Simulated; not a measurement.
# NaMnF3 at 2 levels of theory: results, times and hardware

The system is a crystal of composition NaMnF3. A run at the r²SCAN+U level (20 atoms, 4×3×4 k mesh) needed 28 s, on 6 threads of an Intel Xeon Platinum 8375C (Ice Lake). Every run below took under a minute.

Cell: 20 atoms, space group Pnma, edges of 5.747, 8.004 and 5.548 Å, angles of 90°, 12.76 Å³ per atom. Single points with forces and stress, computed with an electronic-structure code.

| Method | Basis | k mesh | Gap (eV) | Pressure (GPa) | Largest force (eV/Å) | Net moment (μB) | Wall time | Hardware | Notes |
| --- | --- | --- | --- | --- | --- | --- | --- | --- | --- |
| PBE+U | PAW, 420 eV | 4×4×4 | 2.59 | 4.5 | 0.449 | 20.00 | 12 s | 8 threads, AMD EPYC 9R14 (Zen 4) | U = 3.9 eV on Mn; spin-polarised; started from an earlier run; also populations |
| r²SCAN+U | PAW (an earlier set), 500 eV | 4×3×4 | 0.01 | −10.3 | 0.809 | – | 28 s | 6 threads, Intel Xeon Platinum 8375C (Ice Lake) | U = 2.7 eV on Mn; no spin polarisation |

No ratio is drawn from the two times, since the runs differ in hardware and settings.

The r²SCAN+U run was launched with `dft run input.yaml --threads 6 --pin off --max-ram 14336MiB --backend cpu --events-out ev --progress --plain --runs-dir out`.

Each time is the wall time of a single run on a host shared with other jobs, which makes it rough. The times of the program are those of a development build of December 2026. Gaps are read on the k mesh, which can miss the band edges. Results belong to these settings; their convergence is not shown here.
